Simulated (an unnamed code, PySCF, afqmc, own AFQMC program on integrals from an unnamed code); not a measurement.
Timings for CHO: PBE, CCSDT(Q) and more

CHO has 3 atoms, and is taken here as neutral and with spin multiplicity 2. A run at the CCSDT(Q)/cc-pVQZ level (140 basis functions) finished in 39 s in the unnamed code, on one NVIDIA H100 GPU and 5 threads of an AMD EPYC 7R13 (Zen 3).

Neighbour distances: C–O 1.19 Å, C–H 1.12 Å. Single points, computed with the unnamed code.

Method    Basis                    Energy (hartree)  Correlation energy (hartree)  Wall time  Hardware                                            Notes
PBE       cc-pVQZ (140 functions)  −113.77993        –                             1.1 s      1 × NVIDIA H100 + 5 threads, AMD EPYC 7R13 (Zen 3)  unrestricted
r²SCAN    cc-pVQZ (140 functions)  −113.84514        –                             1.1 s      1 × NVIDIA H100 + 5 threads, AMD EPYC 7R13 (Zen 3)  unrestricted
HF        cc-pVQZ (140 functions)  −113.29932        –                             1.8 s      1 thread, AMD EPYC 7R13 (Zen 3)                     unrestricted
B3LYP     cc-pVQZ (140 functions)  −113.90815        –                             1.1 s      1 × NVIDIA H100 + 5 threads, AMD EPYC 7R13 (Zen 3)  unrestricted
PBE0      cc-pVQZ (140 functions)  −113.77490        –                             1.1 s      1 × NVIDIA H100 + 5 threads, AMD EPYC 7R13 (Zen 3)  unrestricted
ωB97M-V   cc-pVQZ (140 functions)  −113.86683        –                             1.4 s      1 × NVIDIA H100 + 5 threads, AMD EPYC 7R13 (Zen 3)  unrestricted
B2PLYP    cc-pVQZ (140 functions)  −113.83395        –                             1.2 s      1 × NVIDIA H100 + 5 threads, AMD EPYC 7R13 (Zen 3)  2 frozen orbitals; unrestricted
RPA@PBE   cc-pVQZ (140 functions)  −113.90994        −0.63470                      1.4 s      1 × NVIDIA H100 + 5 threads, AMD EPYC 7R13 (Zen 3)  2 frozen orbitals; unrestricted
CCSD(T)   cc-pVQZ (140 functions)  −113.71756        −0.41824                      2.0 s      1 × NVIDIA H100 + 5 threads, AMD EPYC 7R13 (Zen 3)  2 frozen orbitals; unrestricted
CCSDT(Q)  cc-pVQZ (140 functions)  −113.71910        −0.41978                      39 s       1 × NVIDIA H100 + 5 threads, AMD EPYC 7R13 (Zen 3)  2 frozen orbitals; unrestricted
CCSDTQ    cc-pVDZ (33 functions)   −113.57795        −0.32075                      28 s       1 × NVIDIA H100 + 5 threads, AMD EPYC 7R13 (Zen 3)  2 frozen orbitals; unrestricted
full CI   6-31G (20 functions)     −113.40708        –                             7.5 s      1 × NVIDIA H100 + 5 threads, AMD EPYC 7R13 (Zen 3)  2 frozen orbitals; restricted open-shell

No ratio to PBE/cc-pVQZ is drawn for the higher levels, because of different settings or searches for a lower state. CCSDT(Q)/cc-pVQZ lies 1.54 millihartree below CCSD(T)/cc-pVQZ.

Neighbour distances at the start: C–O 1.18 Å, C–H 1.12 Å. Geometry optimisations, run with the unnamed code. Settings: aug-cc-pV(T+d)Z (115 functions); unrestricted.

Method   Energy (hartree)  Correlation energy (hartree)  Dipole (D)  Wall time  Hardware                          Notes
PBE      −113.77268        –                             1.50        5.0 s      4 threads, AMD EPYC 7R43 (Zen 3)
r²SCAN   −113.83878        –                             1.58        8.3 s      4 threads, AMD EPYC 7R43 (Zen 3)
B3LYP    −113.90139        –                             1.64        22 s       4 threads, Arm Neoverse V1
B2PLYP   −113.82144        –                             –           20 s       4 threads, AMD EPYC 7R43 (Zen 3)  2 frozen orbitals
MP2      −113.66869        −0.37489                      –           8.8 s      4 threads, AMD EPYC 7R43 (Zen 3)  2 frozen orbitals
CCSD(T)  −113.69252        −0.39871                      –           7.2 min    8 threads, Arm Neoverse V1        2 frozen orbitals

No ratio to PBE is drawn for the higher levels, because of different hardware or settings or possibly different numbers of steps. MP2 gives 94 % of the correlation energy of CCSD(T).

Another geometry was used too. Neighbour distances: C–O 1.17 Å, C–H 1.12 Å. Single point, run with afqmc (an in-house AFQMC program). Settings: cc-pVTZ (74 functions); unrestricted; 11 correlated electrons; integrals made beforehand. AFQMC/HF (phaseless, with the HF trial state; statistical error 0.99 millihartree) result: energy −113.68307 hartree.

Another geometry was used too. Neighbour distances: C–O 1.17 Å, C–H 1.13 Å. Single points, run with PySCF 2.14.0 (with in-house routines). Settings: unrestricted.

Method         Basis                        Energy (hartree)  Correlation energy (hartree)  Dipole (D)  Notes
PBE-D3(BJ)     ma-def2-TZVP (76 functions)  −113.77677        –                             1.49        density fitting
r²SCAN-D3(BJ)  ma-def2-TZVP (76 functions)  −113.84173        –                             1.58        density fitting
HF             aug-cc-pVTZ (115 functions)  −113.29454        –                             2.12        density fitting
HSE06          ma-def2-TZVP (76 functions)  −113.78288        –                             1.66        density fitting
MP2            aug-cc-pVTZ (115 functions)  −113.66834        −0.37373                      –           2 frozen orbitals
CCSD(T)        aug-cc-pVTZ (115 functions)  −113.69225        −0.39764                      –           2 frozen orbitals

No ratio to PBE-D3(BJ)/ma-def2-TZVP is drawn for the higher levels, because of different hardware or settings or a very short run. MP2/aug-cc-pVTZ gives 94 % of the correlation energy of CCSD(T)/aug-cc-pVTZ.

The CCSDT(Q)/cc-pVQZ run was launched with:
    dft run in.yaml --threads 5 --pin off --events-out ev --progress --plain --max-ram 90624MiB --backend cuda --devices 0, --max-vram 75GiB

Times are wall-clock times, each measured once on a host shared with other jobs, which makes it rough. Other jobs may have used the GPU too. The unnamed code was a development build of December 2026, and later builds may differ in speed. Unless noted, its times include a search for a lower state from other starts. Results belong to these settings; their convergence is not shown here.
